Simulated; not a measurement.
# Timings for CHBCl: PBE, B3LYP and more

CHBCl has 4 atoms, and is taken here as neutral and with spin multiplicity 2. A run at the B3LYP-D4/def2-TZVPP level (118 basis functions) took 3.9 s, on 2 threads of an Arm Neoverse V2. Every run below took under a minute.

Neighbour distances: B–Cl 1.75 Å, B–C 1.40 Å, Cl–H 1.34 Å. Single points, run with an electronic-structure code. Settings: def2-TZVPP (118 functions); unrestricted. Hardware for each run: 2 threads of an Arm Neoverse V2.
- PBE-D4: 2.6 s; energy −523.24214 hartree
- r²SCAN-D4: 8.5 s; energy −523.44314 hartree
- B3LYP-D4: 3.9 s; energy −523.53530 hartree
- PBE0-D4: 3.7 s; energy −523.27363 hartree
- ωB97M-V: 17 s; energy −523.45395 hartree

No ratio to PBE-D4 is drawn for the higher levels, because of searches for a lower state.

The B3LYP-D4 run was launched with `dft run in.yaml --threads 2 --pin off --events-out ev --progress --plain --max-ram 4352MiB`.

Times are wall-clock times, each measured once on a host shared with other jobs, which makes it rough. The times of the program are those of a development build of December 2026. Unless noted, its times include a search for a lower state from other starts. Results belong to these settings; their convergence is not shown here.
